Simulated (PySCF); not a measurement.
The cost of calculations on C6H10Se

C6H10Se (SMILES [SeH]C12CCC(C1)C2) has 17 atoms, and is taken here as neutral and with spin multiplicity 1. A run at the B3LYP/def2-SVP level (166 basis functions) took 12 s in PySCF, on 1 thread of an Arm Neoverse V1.

Neighbour distances: C–Se 1.97 Å, C–C 1.53 to 1.54 Å, Se–H 1.45 Å, C–H 1.09 Å. NMR calculation with field gradients, run with PySCF 2.14.0 (with in-house routines). Settings: pcSseg-1 (193 functions); density fitting; continuum solvent, chloroform. mPW1PW91 took 32 s on 1 thread of an Arm Neoverse V1. Result: mean C shielding 142.2 ppm, mean H shielding 29.89 ppm, HOMO–LUMO gap 6.85 eV.

The geometry is the same as above. Single point, run with PySCF 2.14.0 (with in-house routines). Settings: def2-SVP (166 functions); density fitting; continuum solvent, chloroform. B3LYP took 12 s on 1 thread of an Arm Neoverse V1. Result: energy −2635.74168 hartree, HOMO–LUMO gap 6.42 eV, dipole 1.99 D.

Times are wall-clock times, each measured once on a host shared with other jobs, which makes it rough. The results hold for the settings shown, and need not be converged.
